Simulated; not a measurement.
The cost of calculations on CH6FInSi

CH6FInSi has 10 atoms, and is taken here as neutral and with spin multiplicity 1. A run at the r²SCAN-D4/def2-SVP level (102 basis functions) needed 3.3 s, on 2 threads of an Intel Xeon at 2.5 GHz (Skylake/Cascade Lake). Every run below took under ten seconds.

Neighbour distances: In–F 2.05 Å, Si–C 1.90 Å, Si–H 1.46 to 1.47 Å, C–H 1.09 Å. No bond of normal length joins CH6Si and InF, which come within 2.88 Å. Single points, run with an electronic-structure code. Each one ran with 2 threads of an Intel Xeon at 2.5 GHz (Skylake/Cascade Lake).

Method     Basis                     Energy (hartree)  Wall time  Notes
r²SCAN-D4  def2-SVP (102 functions)  −621.00218        3.3 s      no search from other starts; core potential
HF         STO-3G (52 functions)     −6107.37664       1.1 s

No ratio is drawn from the two times, since the runs differ in settings.

The r²SCAN-D4/def2-SVP run was launched with:
    dft run input.yaml --threads 2 --pin off --max-ram 4350MiB --events-out events.jsonl --progress --plain --runs-dir runs

Each time is the wall time of a single run on a shared host, where other jobs can slow it. The times of the program are those of a development build of December 2026. Unless noted, its times include a search for a lower state from other starts. Results belong to these settings; their convergence is not shown here.
